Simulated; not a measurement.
# Si2H2OClF at 2 levels of theory: results, times and hardware

Si2H2OClF (SMILES F[Si](Cl)O[SiH2+]) has 7 atoms, and is taken here with a charge of +1 and with spin multiplicity 2. A run at the r²SCAN-D4/def2-SVP level (92 basis functions) took 2.7 s, on 2 threads of an Intel Xeon Platinum 8259CL (Cascade Lake). Every run below took under ten seconds.

Neighbour distances: Si–Cl 1.95 Å, Si–F 1.59 Å, Si–O 1.58 to 1.67 Å, Si–H 1.45 Å. Single points, run with an electronic-structure code. Settings: unrestricted. Each run used 2 threads of an Intel Xeon Platinum 8259CL (Cascade Lake).
- r²SCAN-D4 (def2-SVP, 92 functions; no search from other starts): 2.7 s; energy −1214.64295 hartree
- HF (STO-3G, 39 functions): 1.0 s; energy −1198.69653 hartree

No ratio is drawn from the two times, since the runs differ in settings.

The r²SCAN-D4/def2-SVP run was launched with `dft run input.yaml --threads 2 --pin off --max-ram 4350MiB --events-out events.jsonl --progress --plain --runs-dir runs`.

Times are wall-clock times, each measured once on a host shared with other jobs, which makes it rough. The times of the program are those of a development build of December 2026. Unless noted, its times include a search for a lower state from other starts. Results belong to these settings; their convergence is not shown here.
